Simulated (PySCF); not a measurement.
# The cost of calculations on C6H7ClO2

C6H7ClO2 (SMILES CCC1=C(Cl)C(=O)OC1) has 16 atoms, and is taken here as neutral and with spin multiplicity 1. An NMR calculation at the PBE0/pcSseg-1 level (195 basis functions) took 17 s in PySCF, on 1 thread of an AMD EPYC 9B45 (Zen 5). Every run below took under a minute.

Neighbour distances: C–Cl 1.70 Å, C–O 1.19 to 1.41 Å, C–C 1.34 to 1.53 Å, C–H 1.09 to 1.10 Å. NMR calculations, run with PySCF 2.14.0 (with in-house routines). Settings: density fitting.
- OLYP (cc-pVDZ, 165 functions; also field gradients and a triplet excitation): 27 s on 1 thread of an AMD EPYC 9B45 (Zen 5); mean C shielding 103.1 ppm, mean H shielding 29.22 ppm, HOMO–LUMO gap 4.17 eV
- PBE0 (pcSseg-1, 195 functions; continuum solvent, cyclohexane): 17 s on 1 thread of an AMD EPYC 9B45 (Zen 5); mean C shielding 88.5 ppm, mean H shielding 29.01 ppm, HOMO–LUMO gap 6.34 eV
- X3LYP (pcSseg-1, 195 functions; continuum solvent, chloroform; also field gradients): 31 s on 1 thread of an Arm Neoverse V1; mean C shielding 81.8 ppm, mean H shielding 29.02 ppm, HOMO–LUMO gap 6.05 eV

No ratio to OLYP/cc-pVDZ is drawn for PBE0/pcSseg-1 or X3LYP/pcSseg-1, since the runs differ in hardware or settings.

Each time is the wall time of a single run on a shared host, where other jobs can slow it. The results hold for the settings shown, and need not be converged.
